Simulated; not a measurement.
# What HF and r²SCAN cost for CH3PSi2

CH3PSi2 has 7 atoms, and is taken here as neutral and with spin multiplicity 1. A run at the r²SCAN-D4/def2-SVP level (83 basis functions) needed 1.3 s, on 2 threads of an Intel Xeon Platinum 8259CL (Cascade Lake). Every run below took under ten seconds.

Neighbour distances include: Si–P 2.28 Å, Si–Si 2.35 Å, C–P 1.70 Å, Si–C 1.87 Å. Single points, computed with an electronic-structure code. Each run used 2 threads of an Intel Xeon Platinum 8259CL (Cascade Lake).
- r²SCAN-D4 (def2-SVP, 83 functions; no search from other starts): 1.3 s; energy −959.74962 hartree, HOMO–LUMO gap 1.61 eV
- HF (STO-3G, 35 functions): 0.26 s; energy −947.15987 hartree

No cost ratio is given, since the runs differ in settings.

The r²SCAN-D4/def2-SVP run was launched with `dft run input.yaml --threads 2 --pin off --max-ram 4350MiB --events-out events.jsonl --progress --plain --runs-dir runs`.

Each time is the wall time of a single run on a host shared with other jobs, which makes it rough. The times of the program are those of a development build of December 2026. Unless noted, its times include a search for a lower state from other starts. The results hold for the settings shown, and need not be converged.
